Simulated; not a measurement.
# The cost of calculations on InSiPO

InSiPO has 4 atoms, and is taken here as neutral and with spin multiplicity 1. A run at the r²SCAN-D4/def2-SVP level (76 basis functions) took 5.1 s, on 1 thread of an AMD EPYC (Zen 3). Every run below took under ten seconds.

Neighbour distances include: In–P 3.04 Å, In–Si 2.91 Å, In–O 2.13 Å, Si–P 2.14 Å. Single points, computed with an electronic-structure code. Each one ran with 1 thread of an AMD EPYC (Zen 3).
- r²SCAN-D4 (def2-SVP, 76 functions; no search from other starts; core potential): 5.1 s; energy −895.91094 hartree, HOMO–LUMO gap 1.29 eV
- HF (STO-3G, 50 functions): 2.6 s; energy −6379.10090 hartree

No cost ratio is given, since the runs differ in settings.

The r²SCAN-D4/def2-SVP run was launched with `dft run input.yaml --threads 1 --pin off --max-ram 2610MiB --events-out events.jsonl --progress --plain --runs-dir runs`.

Times are wall-clock times, each measured once on a shared host, where other jobs can slow it. The program was a development build of December 2026, and later builds may differ in speed. Unless noted, its times include a search for a lower state from other starts. The results hold for the settings shown, and need not be converged.
